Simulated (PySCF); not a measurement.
# What CAM-B3LYP and PBE0 cost for C13H9FS3

C13H9FS3 (SMILES Cc1cc(-c2sccc2F)sc1-c1cccs1) has 26 atoms, and is taken here as neutral and with spin multiplicity 1. An NMR calculation at the PBE0/6-31G* level (268 basis functions) took 3.8 min in PySCF, on 1 thread of an Intel Xeon Platinum 8259CL (Cascade Lake).

Neighbour distances: C–S 1.72 to 1.74 Å, C–F 1.34 Å, C–C 1.36 to 1.49 Å, C–H 1.07 to 1.09 Å. NMR calculation, run with PySCF 2.14.0 (with in-house routines). Settings: 6-31G* (268 functions); density fitting. PBE0 took 3.8 min on 1 thread of an Intel Xeon Platinum 8259CL (Cascade Lake). Result: mean C shielding 79.2 ppm, mean H shielding 27.05 ppm, HOMO–LUMO gap 3.78 eV.

Another geometry was used too. Neighbour distances: C–S 1.72 to 1.74 Å, C–F 1.33 Å, C–C 1.36 to 1.50 Å, C–H 1.08 to 1.09 Å. NMR calculation, run with PySCF 2.14.0 (with in-house routines). Settings: 6-31G* (268 functions); density fitting. CAM-B3LYP took 4.8 min on 1 thread of an Intel Xeon Platinum 8259CL (Cascade Lake). Result: mean C shielding 75.9 ppm, mean H shielding 26.98 ppm, HOMO–LUMO gap 5.75 eV.

Each time is the wall time of a single run on a host shared with other jobs, which makes it rough. Results belong to these settings; their convergence is not shown here.
